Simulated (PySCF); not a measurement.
# How long does PBE0 take for C2H6GdP5?

C2H6GdP5 has 14 atoms, and is taken here as neutral and with spin multiplicity 1. A run at the PBE0 level (181 basis functions) took 16 s in PySCF, on 4 threads of an Arm Neoverse V1, building on an earlier run. Every run below took under a minute.

Neighbour distances: Gd–P 3.09 to 3.17 Å, Gd–C 2.40 Å, P–P 2.14 to 2.15 Å, C–H 1.11 to 1.12 Å. Single points with forces, run with PySCF 2.14.0. Settings: Gd lcecp-1-SVP with ECP53, P def2-SVP, C def2-SVP, H def2-SVP (181 functions); density fitting; 7 f electrons in the core, outside the multiplicity; started from an earlier run. Each run used 4 threads of an Arm Neoverse V1.

| Method | Energy (hartree) | HOMO–LUMO gap (eV) | Dipole (D) | Wall time |
| --- | --- | --- | --- | --- |
| BP86 | −1822.22233 | 1.87 | 3.12 | 14 s |
| CAM-B3LYP | −1821.87902 | 5.74 | 2.95 | 23 s |
| PBE0 | −1821.22880 | 3.53 | 3.07 | 16 s |
| TPSSh | −1822.07208 | 2.58 | 3.20 | 23 s |

No ratio to BP86 is drawn for CAM-B3LYP, PBE0 or TPSSh, because of a start from an earlier run.

The PBE0 run was launched with `OMP_NUM_THREADS=4 python run.py`.

Times are wall-clock times, each measured once on a shared host, where other jobs can slow it. Results belong to these settings; their convergence is not shown here.
